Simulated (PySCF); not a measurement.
# C6H12OP2 at 2 levels of theory: results, times and hardware

C6H12OP2 (SMILES C=CP1(=O)CCPCC1) has 21 atoms, and is taken here as neutral and with spin multiplicity 1. An NMR calculation at the PBE0/pcSseg-1 level (227 basis functions) needed 38 s in PySCF, on 1 thread of an Arm Neoverse V2. Every run below took under a minute.

Neighbour distances include: P–O 1.50 Å, C–P 1.80 to 1.87 Å, C–C 1.33 to 1.53 Å, P–H 1.43 Å. NMR calculations, computed with PySCF 2.14.0 (with in-house routines). Settings: pcSseg-1 (227 functions); density fitting. Hardware for each run: 1 thread of an Arm Neoverse V2.
- PBE0 (continuum solvent, methanol): 38 s; mean C shielding 121.4 ppm, mean H shielding 27.96 ppm, HOMO–LUMO gap 6.35 eV
- WP04: 39 s; mean C shielding 108.8 ppm, mean H shielding 28.57 ppm, HOMO–LUMO gap 5.30 eV

No ratio is drawn from the two times, since the runs differ in settings.

Times are wall-clock times, each measured once on a shared host, where other jobs can slow it. Results belong to these settings; their convergence is not shown here.
